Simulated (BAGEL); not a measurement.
# What HF and B3LYP cost for C3H4FS

C3H4FS (SMILES CC=C(F)[S-]) has 9 atoms, and is taken here with a charge of −1 and with spin multiplicity 1. A run at the B3LYP/6-31G* level (82 basis functions) needed 9.3 s in BAGEL, on 1 thread of an Arm Neoverse V1.

Neighbour distances: C–S 1.68 Å, C–F 1.40 Å, C–C 1.34 to 1.50 Å, C–H 1.08 to 1.09 Å. Single points, run with BAGEL 1.2.2. Settings: 6-31G* (82 functions); density fitting with qzvpp-jkfit. Each run used 1 thread of an Arm Neoverse V1.

| Method | Energy (hartree) | HOMO–LUMO gap (eV) | Wall time |
| --- | --- | --- | --- |
| HF | −612.87164 | 12.41 | 1.6 s |
| B3LYP | −614.76709 | 5.86 | 9.3 s |
| PBE0 | −614.37747 | 6.28 | 10 s |

No ratio to HF is drawn for B3LYP or PBE0, because of a very short run. The highest filled level lies above zero in at least one run, where the extra charge is then held only by the finite basis.

The B3LYP run was launched with `BAGEL_NUM_THREADS=1 BAGEL input.json > input.out`.

Each time is the wall time of a single run on a shared host, where other jobs can slow it. The results hold for the settings shown, and need not be converged.
